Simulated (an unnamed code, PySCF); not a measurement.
CSTe: results and run times by method

CSTe (SMILES S=C=[Te]) has 3 atoms, and is taken here as neutral and with spin multiplicity 1. A geometry optimisation at the CCSD(T)/def2-TZVPP level (123 basis functions) took 1.9 min in the unnamed code, on 8 threads of an Intel Xeon Platinum 8259CL (Cascade Lake).

Neighbour distances: C–Te 1.90 Å, C–S 1.55 Å. Single points, computed with the unnamed code. Settings: STO-3G (41 functions). Each run used 1 thread of an Arm Neoverse V1.

Method    Energy (hartree)  Correlation energy (hartree)  Wall time  Notes
PBE       −6979.81805       –                             1.9 s
SVWN5     −6972.93343       –                             1.3 s
r²SCAN    −6980.82367       –                             5.4 s
HF        −6977.67393       –                             0.52 s
HSE06     −6980.22376       –                             2.4 s
PBE0      −6980.20752       –                             2.0 s
ωB97M-V   −6980.80279       –                             26 s
B2PLYP    −6979.96073       –                             3.3 s      24 frozen orbitals
MP2       −6977.84204       −0.16811                      0.66 s     24 frozen orbitals
RPA@PBE   −6977.90597       −0.24627                      2.8 s      24 frozen orbitals
CCSD(T)   −6977.84643       −0.17250                      0.85 s     24 frozen orbitals
CCSDT     −6977.84682       −0.17289                      1.6 s      24 frozen orbitals
CCSDT(Q)  −6977.84840       −0.17447                      2.1 s      24 frozen orbitals
CCSDTQ    −6977.84845       −0.17451                      54 s       24 frozen orbitals
full CI   −6977.84848       –                             11 s       24 frozen orbitals

With matching settings and hardware, B2PLYP took about 1.7 times as long as PBE, RPA@PBE about 1.5 times and full CI about 6.0 times. No ratio to PBE is drawn for some of the others, because of different settings or a very short run. CCSDTQ lies 2.02 millihartree below CCSD(T).

Neighbour distances at the start: C–Te 1.90 Å, C–S 1.54 Å. Geometry optimisations, computed with the unnamed code. Settings: def2-TZVPP (123 functions); core potential.

Method     Energy (hartree)  Correlation energy (hartree)  Dipole (D)  Wall time  Hardware                                                 Notes
PBE-D4     −704.12081        –                             0.40        44 s       2 threads, Intel Xeon at 2.5 GHz (Skylake/Cascade Lake)
r²SCAN-D4  −704.39199        –                             0.31        56 s       2 threads, Intel Xeon at 2.5 GHz (Skylake/Cascade Lake)
B3LYP-D4   −704.44276        –                             0.19        39 s       2 threads, Intel Xeon at 2.5 GHz (Skylake/Cascade Lake)
B2PLYP     −704.00438        –                             –           2.3 min    2 threads, Intel Xeon at 2.5 GHz (Skylake/Cascade Lake)  10 frozen orbitals
MP2        −703.18493        −0.79529                      –           16 s       2 threads, Arm Neoverse V2                               10 frozen orbitals
CCSD(T)    −703.19416        −0.80381                      –           1.9 min    8 threads, Intel Xeon Platinum 8259CL (Cascade Lake)     10 frozen orbitals

No ratio to PBE-D4 is drawn for the higher levels, because of different hardware or settings or possibly different numbers of steps.

Neighbour distances: C–Te 1.90 Å, C–S 1.55 Å. Single points, computed with PySCF 2.14.0. Settings: STO-3G (41 functions). Hardware for each run: 1 thread of an Arm Neoverse V2.

Method   Energy (hartree)  Correlation energy (hartree)  HOMO–LUMO gap (eV)  Dipole (D)  Notes
PBE      −6979.81805       –                             3.87                1.83
r²SCAN   −6980.82393       –                             4.17                1.82
HF       −6977.67393       –                             11.02               2.29
B3LYP    −6980.65360       –                             5.21                1.86
B2PLYP   −6979.96073       –                             –                   –           24 frozen orbitals
MP2      −6977.84204       −0.16811                      –                   –           24 frozen orbitals
CISD     −6977.82220       −0.14827                      –                   –           24 frozen orbitals
CCSD(T)  −6977.84643       −0.17250                      –                   –           24 frozen orbitals
CCSDT    −6977.84682       −0.17289                      –                   –           24 frozen orbitals

CCSDT lies 0.39 millihartree below CCSD(T).

The CCSD(T)/def2-TZVPP run was launched with:
    dft run input.yaml --threads 8 --pin off --max-ram 22528MiB --backend cpu --events-out ev --progress --plain --runs-dir out

Each time is the wall time of a single run on a host shared with other jobs, which makes it rough. The times of the unnamed code are those of a development build of December 2026. Unless noted, its times include a search for a lower state from other starts. Results belong to these settings; their convergence is not shown here.
